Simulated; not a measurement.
The cost of calculations on C4H9B

C4H9B has 14 atoms, and is taken here as neutral and with spin multiplicity 1. A run at the CCSD(T)/def2-TZVPP level (281 basis functions) finished in 2.0 min, on 4 threads of an Intel Xeon Platinum 8488C (Sapphire Rapids). Every run below took under five minutes.

Neighbour distances: C–C 1.37 to 1.49 Å, B–C 1.62 to 1.77 Å, C–H 1.08 to 1.09 Å, B–H 1.19 to 1.20 Å. Single points, computed with an electronic-structure code. Each one ran with 4 threads of an Intel Xeon Platinum 8488C (Sapphire Rapids).

Method      Basis                       Energy (hartree)  Correlation energy (hartree)  HOMO–LUMO gap (eV)  Dipole (D)  Wall time  Notes
LDA         def2-TZVPP (281 functions)  −180.92948        –                             5.17                –           1.4 s
BLYP-D4     def2-TZVPP (281 functions)  −182.62685        –                             5.16                –           2.2 s
B97M-V      def2-TZVPP (281 functions)  −182.73460        –                             5.66                –           6.5 s
r²SCAN-D4   def2-TZVPP (281 functions)  −182.60066        –                             5.62                2.14        4.2 s      also forces
HSE06-D4    def2-TZVPP (281 functions)  −182.47836        –                             6.48                –           3.2 s
PBE0-D4     def2-TZVPP (281 functions)  −182.49102        –                             7.25                –           2.5 s
r²SCAN0-D4  def2-TZVPP (281 functions)  −182.58751        –                             7.52                –           3.7 s
PBE-QIDH    def2-TZVPP (281 functions)  −182.45569        –                             –                   –           6.0 s      5 frozen orbitals
MP2         def2-QZVPP (555 functions)  −182.26437        −0.84728                      –                   –           29 s       5 frozen orbitals
RPA@PBE     def2-TZVPP (281 functions)  −182.71283        −1.35003                      –                   –           7.5 s      5 frozen orbitals
CCSD(T)     def2-TZVPP (281 functions)  −182.29075        −0.88221                      –                   –           2.0 min    5 frozen orbitals

At the same numerical settings on the same kind of machine, PBE-QIDH/def2-TZVPP took about 4.5 times as long as LDA/def2-TZVPP, RPA@PBE/def2-TZVPP about 5.6 times and CCSD(T)/def2-TZVPP about 90 times. No ratio to LDA/def2-TZVPP is drawn for r²SCAN-D4/def2-TZVPP or MP2/def2-QZVPP, since the runs differ in settings.

The CCSD(T)/def2-TZVPP run was launched with:
    dft run in.yaml --threads 4 --pin off --events-out ev --progress --plain --max-ram 10444MiB

Times are wall-clock times, each measured once on a host shared with other jobs, which makes it rough. The program was a development build of December 2026, and later builds may differ in speed. Unless noted, its times include a search for a lower state from other starts. The results hold for the settings shown, and need not be converged.
